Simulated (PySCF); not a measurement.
Timings for C5H10B2: PBE and PBE0

C5H10B2 (SMILES BC(BC=C)=CC) has 17 atoms, and is taken here as neutral and with spin multiplicity 1. An NMR calculation at the PBE0/pcSseg-1 level (169 basis functions) took 23 s in PySCF, on 1 thread of an Arm Neoverse V1. Every run below took under a minute.

Neighbour distances: C–C 1.33 to 1.49 Å, B–C 1.54 to 1.56 Å, C–H 1.08 to 1.09 Å, B–H 1.17 Å. NMR calculation with field gradients, computed with PySCF 2.14.0 (with in-house routines). Settings: pcSseg-1 (169 functions); density fitting. PBE0 took 23 s on 1 thread of an Arm Neoverse V1. Result: mean C shielding 52.9 ppm, mean H shielding 26.05 ppm, HOMO–LUMO gap 5.25 eV.

Neighbour distances: C–C 1.33 to 1.49 Å, B–C 1.54 to 1.56 Å, C–H 1.08 to 1.09 Å, B–H 1.17 Å. NMR calculation, run with PySCF 2.14.0 (with in-house routines). Settings: pcSseg-1 (169 functions); density fitting. PBE took 31 s on 1 thread of an Arm Neoverse V1. Result: mean C shielding 47.9 ppm, mean H shielding 25.91 ppm, HOMO–LUMO gap 3.30 eV.

Each time is the wall time of a single run on a host shared with other jobs, which makes it rough. Results belong to these settings; their convergence is not shown here.
